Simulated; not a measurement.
# Timings for Na3Pd: PBE and r²SCAN

The system is a crystal of composition Na3Pd. A relaxation of cell and atoms at the r²SCAN level (4 atoms, 10×10×10 k mesh) took 2.2 min, on 1 thread of an Arm Neoverse V1.

Starting cell: 4 atoms, space group Pm-3m, edges of 4.518, 4.518 and 4.516 Å, angles of 90°, 23.04 Å³ per atom. Relaxation of cell and atoms, run with an electronic-structure code. Settings: plane waves to 500 eV with PAW; a 10×10×10 k mesh; no spin polarisation. r²SCAN took 2.2 min on 1 thread of an Arm Neoverse V1. Result: relaxed volume 23.15 Å³/atom, no gap.

Starting cell: 4 atoms, space group P4/mmm, edges of 3.300, 3.300 and 6.690 Å, angles of 90°, 18.21 Å³ per atom. Relaxation of cell and atoms, computed with an electronic-structure code. Settings: plane waves to 420 eV with PAW; a 6×6×3 k mesh; no spin polarisation. PBE took 7.7 s on 1 thread of an AMD EPYC 9R45 (Zen 5). Result: relaxed volume 27.03 Å³/atom, no gap.

The r²SCAN run was launched with `dft run input.yaml --threads 1 --pin off --max-ram 2560MiB --backend cpu --events-out ev --progress --plain --runs-dir out`.

Each time is the wall time of a single run on a shared host, where other jobs can slow it. The program was a development build of December 2026, and later builds may differ in speed. Results belong to these settings; their convergence is not shown here.
